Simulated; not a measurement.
# Timings for BGeSiH5: PBE, CCSD(T) and more

BGeSiH5 (SMILES B=[SiH][GeH3]) has 8 atoms, and is taken here as neutral and with spin multiplicity 1. A run at the CCSD(T)/def2-TZVPP level (191 basis functions) needed 78 s, on 2 threads of an Arm Neoverse V1.

Neighbour distances include: Ge–Si 2.37 Å, B–Si 1.84 Å, Ge–H 1.54 Å, Si–H 1.49 Å. Single points, computed with an electronic-structure code. Settings: def2-TZVPP (191 functions). Each run used 2 threads of an Arm Neoverse V1.
- PBE-D4: 3.0 s; energy −2393.74554 hartree
- r²SCAN-D4: 4.9 s; energy −2394.20028 hartree
- B3LYP-D4: 3.4 s; energy −2394.34318 hartree
- PBE0-D4: 3.8 s; energy −2393.83414 hartree, HOMO–LUMO gap 3.24 eV
- ωB97M-V: 13 s; energy −2394.08502 hartree
- CCSD(T) (15 frozen orbitals): 78 s; energy −2392.33708 hartree, correlation energy −0.54065 hartree

With matching settings and hardware, r²SCAN-D4 took about 1.6 times as long as PBE-D4, ωB97M-V about 4.4 times and CCSD(T) about 26 times.

The CCSD(T) run was launched with `dft run in.yaml --threads 2 --pin off --events-out ev --progress --plain --max-ram 4352MiB`.

Times are wall-clock times, each measured once on a shared host, where other jobs can slow it. The program was a development build of December 2026, and later builds may differ in speed. Unless noted, its times include a search for a lower state from other starts. The results hold for the settings shown, and need not be converged.
